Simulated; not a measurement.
# How long does HSE06 take for Ge63As?

The system is a supercell of composition Ge63As with a charge of −1 per cell. A run at the HSE06 level (64 atoms, 1×1×1 shifted k mesh) took 60 s, on one NVIDIA GB300 GPU and 8 threads of an Arm Neoverse V2.

Cell: 64 atoms, edges of 11.351 Å, angles of 90°, 22.85 Å³ per atom. Single points with forces, populations and analysis of states, run with an electronic-structure code. Settings: a 1×1×1 shifted k mesh; no spin polarisation; symmetry off. Hardware for each run: one NVIDIA GB300 GPU and 8 threads of an Arm Neoverse V2.

| Method | Basis | Gap (eV) | Largest force (eV/Å) | Wall time |
| --- | --- | --- | --- | --- |
| r²SCAN | PAW, 500 eV | 0.54 | 0.055 | 7.8 s |
| HSE06 | PAW, 420 eV | – | 0.050 | 60 s |

No ratio is drawn from the two times, since the runs differ in settings. At one k point in this cell, the results of HSE06 may be off.

The HSE06 run was launched with `dft run in.yaml --threads 8 --pin off --max-ram 118750MiB --runs-dir r --events-out ev --progress --plain --backend cuda --devices 0,`.

Each time is the wall time of a single run on a shared host, where other jobs can slow it. Other jobs may have used the GPU too. The times of the program are those of a development build of December 2026. Gaps lie between the cell's highest filled and lowest empty level on the k mesh. Results belong to these settings; their convergence is not shown here.
